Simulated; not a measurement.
# Timings for C4H8BNSi: r²SCAN, CCSD(T) and more

C4H8BNSi (SMILES Bc1ccn([SiH3])c1) has 15 atoms, and is taken here as neutral and with spin multiplicity 1. A run at the CCSD(T)/def2-SVP level (142 basis functions) finished in 13 s, on 2 threads of an Intel Xeon 6975P-C (Granite Rapids).

Neighbour distances include: Si–N 1.79 Å, C–N 1.37 to 1.40 Å, C–C 1.38 to 1.45 Å, B–C 1.52 Å. Single points, run with an electronic-structure code. Each run used 2 threads of an Intel Xeon 6975P-C (Granite Rapids).
- MP2 (def2-TZVPP, 340 functions; 11 frozen orbitals): 9.0 s; energy −525.34907 hartree, correlation energy −1.06389 hartree
- CCSD(T) (def2-SVP, 142 functions; 11 frozen orbitals): 13 s; energy −524.89349 hartree, correlation energy −0.96803 hartree

No ratio is drawn from the two times, since the runs differ in settings.

Another geometry was used too. Neighbour distances include: Si–N 1.75 Å, C–N 1.36 to 1.38 Å, C–C 1.35 to 1.44 Å, B–C 1.52 Å. Single point, run with an electronic-structure code. Settings: def2-SVP (142 functions); no search from other starts. r²SCAN-D4 took 1.5 s on 2 threads of an Intel Xeon 6975P-C (Granite Rapids). Result: energy −525.88601 hartree, HOMO–LUMO gap 3.91 eV.

The CCSD(T)/def2-SVP run was launched with `dft run input.yaml --threads 2 --pin off --max-ram 5220MiB --events-out events.jsonl --progress --plain --runs-dir runs`.

Times are wall-clock times, each measured once on a shared host, where other jobs can slow it. The times of the program are those of a development build of December 2026. Unless noted, its times include a search for a lower state from other starts. Results belong to these settings; their convergence is not shown here.
